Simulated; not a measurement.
# The cost of calculations on C6H9BrSn

C6H9BrSn has 17 atoms, and is taken here as neutral and with spin multiplicity 3, which need not be its ground state. A run at the PBE0-D4/def2-TZVP level (338 basis functions) took 16 s, on one NVIDIA H100 GPU and 2 threads of an AMD EPYC 7R13 (Zen 3). Every run below took under a minute.

Neighbour distances: Sn–Br 2.54 Å, Sn–C 2.16 Å, C–C 1.34 Å, C–H 1.10 to 1.11 Å. Single points, run with an electronic-structure code. Settings: def2-TZVP (338 functions); unrestricted; no search from other starts; core potential. Hardware for each run: one NVIDIA H100 GPU and 2 threads of an AMD EPYC 7R13 (Zen 3).

| Method | Energy (hartree) | Wall time | Notes |
| --- | --- | --- | --- |
| PBE-D4 | −3021.70555 | 14 s | started from an earlier run |
| r²SCAN-D4 | −3022.33419 | 19 s | started from an earlier run |
| PBE0-D4 | −3021.83362 | 16 s |  |

No ratio to PBE-D4 is drawn for r²SCAN-D4 or PBE0-D4, because of different settings or a start from an earlier run. A busy host probably lengthened the runs of PBE-D4, r²SCAN-D4 and PBE0-D4.

The PBE0-D4 run was launched with `dft run in.yaml --threads 2 --pin off --events-out ev --progress --plain --max-ram 32768MiB --backend cuda --devices 0, --max-vram 18GiB`.

Times are wall-clock times, each measured once on a host shared with other jobs, which makes it rough. Other jobs may have used the GPU too. The program was a development build of December 2026, and later builds may differ in speed. The results hold for the settings shown, and need not be converged.
